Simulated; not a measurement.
The cost of calculations on CH3MgO

CH3MgO has 6 atoms, and is taken here with a charge of −1 and with spin multiplicity 1. A run at the CCSD(T)/def2-TZVPPD level (163 basis functions) needed 40 s, on 2 threads of an Arm Neoverse V2.

Neighbour distances: Mg–C 2.23 Å, C–O 1.23 Å, Mg–H 1.79 Å, C–H 1.16 Å. Single points, computed with an electronic-structure code. Settings: def2-TZVPPD (163 functions). Each run used 2 threads of an Arm Neoverse V2.

Method     Energy (hartree)  Correlation energy (hartree)  HOMO–LUMO gap (eV)  Wall time  Notes
PBE-D4     −314.97902        –                             –                   1.6 s
r²SCAN-D4  −315.14285        –                             –                   3.4 s
B3LYP-D4   −315.27330        –                             –                   2.4 s
PBE0-D4    −314.99552        –                             4.04                1.9 s
ωB97M-V    −315.17827        –                             –                   7.5 s
CCSD(T)    −314.76189        −0.67207                      –                   40 s       3 frozen orbitals

With matching settings and hardware, r²SCAN-D4 took about 2.2 times as long as PBE-D4, ωB97M-V about 4.8 times and CCSD(T) about 26 times.

The CCSD(T) run was launched with:
    dft run in.yaml --threads 2 --pin off --events-out ev --progress --plain --max-ram 4352MiB

Times are wall-clock times, each measured once on a host shared with other jobs, which makes it rough. The times of the program are those of a development build of December 2026. Unless noted, its times include a search for a lower state from other starts. The results hold for the settings shown, and need not be converged.
